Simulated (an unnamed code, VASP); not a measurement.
# Na16H: results and run times by method

The system is a supercell of composition Na16H. A relaxation of the atoms at the r²SCAN-D3(BJ) level (17 atoms, 2×2×2 k mesh) took 14 min in VASP, with 4 MPI ranks on an Intel Xeon 6975P-C (Granite Rapids).

Starting cell: 17 atoms, edges of 8.460 Å, angles of 90°, 35.62 Å³ per atom. Relaxation of the atoms, run with VASP 6.6.1. Settings: plane waves to 520 eV with PAW (H, Na_pv); a 2×2×2 k mesh; no spin polarisation. r²SCAN-D3(BJ) took 14 min with 4 MPI ranks on an Intel Xeon 6975P-C (Granite Rapids). Result: no gap.

The time of r²SCAN-D3(BJ) includes a first step with PBE, which took 60 s. A busy host probably lengthened the run of r²SCAN-D3(BJ).

Starting cell: 17 atoms, edges of 8.460 Å, angles of 90°, 35.62 Å³ per atom. Its atoms' positions may differ from those above. Relaxation of the atoms, computed with the unnamed code. Further output: fields on a grid. Settings: plane waves to 420 eV with PAW; a 2×2×2 k mesh; no spin polarisation; PBE. Result: no gap.

Each step of the r²SCAN-D3(BJ) run was launched with `mpirun -np 4 vasp_std > vasp.out`.

Times are wall-clock times, each measured once on a shared host, where other jobs can slow it. Results belong to these settings; their convergence is not shown here.
